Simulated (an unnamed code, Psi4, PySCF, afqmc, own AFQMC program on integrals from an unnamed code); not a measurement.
# Timings for SnF4: PBE and more

SnF4 (SMILES [F][Sn]([F])([F])[F]) has 5 atoms, and is taken here as neutral and with spin multiplicity 1.

Neighbour distances: Sn–F 1.88 Å. Single points, run with the unnamed code. Settings: def2-SVP (82 functions); core potential. Each one ran with 1 thread of an Arm Neoverse V1.

| Method | Energy (hartree) | Correlation energy (hartree) | HOMO–LUMO gap (eV) | Wall time | Notes |
| --- | --- | --- | --- | --- | --- |
| PBE | −613.05689 | – | 5.46 | 6.0 s |  |
| SVWN5 | −610.57905 | – | 5.32 | 3.9 s |  |
| r²SCAN | −613.34889 | – | 6.27 | 12 s |  |
| HF | −610.85775 | – | 18.11 | 2.4 s |  |
| B3LYP | −613.49570 | – | 7.94 | 7.8 s |  |
| HSE06 | −613.04038 | – | 7.87 | 7.5 s |  |
| PBE0 | −613.05700 | – | 8.66 | 7.5 s |  |
| B2PLYP | −612.87739 | – | – | 11 s | 8 frozen orbitals |
| MP2 | −611.71632 | −0.85857 | – | 3.0 s | 8 frozen orbitals |
| RPA@PBE | −612.02539 | −1.24505 | – | 11 s | 8 frozen orbitals |
| CCSD(T) | −611.73237 | −0.87462 | – | 36 s | 8 frozen orbitals |

On like hardware and at like settings, PBE0 took about 1.9 times as long as SVWN5, B2PLYP about 2.7 times and RPA@PBE about 2.8 times. No ratio to SVWN5 is drawn for MP2 or CCSD(T), since the runs differ in settings. MP2 gives 98 % of the correlation energy of CCSD(T).

The geometry is the same as above. Single points, run with Psi4 1.11. Settings: def2-SVP (82 functions); core potential.

| Method | Energy (hartree) | Correlation energy (hartree) | HOMO–LUMO gap (eV) | Notes |
| --- | --- | --- | --- | --- |
| PBE | −613.05688 | – | 5.46 | also forces |
| M06-L | −613.55687 | – | 6.34 | also forces |
| HF | −610.85775 | – | 18.11 | also forces |
| B3LYP | −613.49569 | – | 7.94 | also forces |
| DSD-PBEP86 | −612.34995 | – | – | 8 frozen orbitals; density fitting for correlation |
| MP2 | −611.71632 | −0.85857 | – | 8 frozen orbitals |
| MP3 | −611.70079 | −0.84304 | – | 8 frozen orbitals |
| CCSD(T) | −611.73237 | −0.87462 | – | 8 frozen orbitals |

MP2 gives 98 % of the correlation energy of CCSD(T).

Another geometry was used too. No bond of normal length joins its 5 pieces, which come within 2.46 Å. The geometry need not be a minimum. Single point, run with afqmc (an in-house AFQMC program). Settings: def2-SVP (82 functions); unrestricted; 32 correlated electrons; integrals made beforehand. AFQMC/CISD (phaseless, with the CISD trial state; statistical error 1.01 millihartree) result: energy −611.43594 hartree.

Neighbour distances: Sn–F 1.88 Å. Single points, computed with PySCF 2.14.0. Settings: def2-SVP (82 functions); core potential.

| Method | Energy (hartree) | Correlation energy (hartree) | HOMO–LUMO gap (eV) | Notes |
| --- | --- | --- | --- | --- |
| PBE | −613.05689 | – | 5.46 |  |
| r²SCAN | −613.34889 | – | 6.27 |  |
| HF | −610.85775 | – | 18.11 | also forces |
| B3LYP | −613.49570 | – | 7.94 |  |
| B2PLYP | −612.87739 | – | – | 8 frozen orbitals |
| MP2 | −611.71632 | −0.85857 | – | 8 frozen orbitals; also forces |
| CCSD(T) | −611.73237 | −0.87462 | – | 8 frozen orbitals |

MP2 gives 98 % of the correlation energy of CCSD(T).

The AFQMC/CISD run was launched with `afqmc ham --method phaseless --trial cisd --walkers 3200 --populations 20 --least-time 60 --time-step 0.005 --steps-per-block 50 --equilibration-blocks 40 --max-blocks 4000 --target-error 0.00068 --factor-cut 1e-05 --start spin_pure --seed 345 --release-times 0.21,0.42,0.63,0.9 --release-step 0.03 --release-every 5 --taylor-order 6`.

Times are wall-clock times, each measured once on a shared host, where other jobs can slow it. The unnamed code was a development build of December 2026, and later builds may differ in speed. Unless noted, its times include a search for a lower state from other starts. The results hold for the settings shown, and need not be converged.
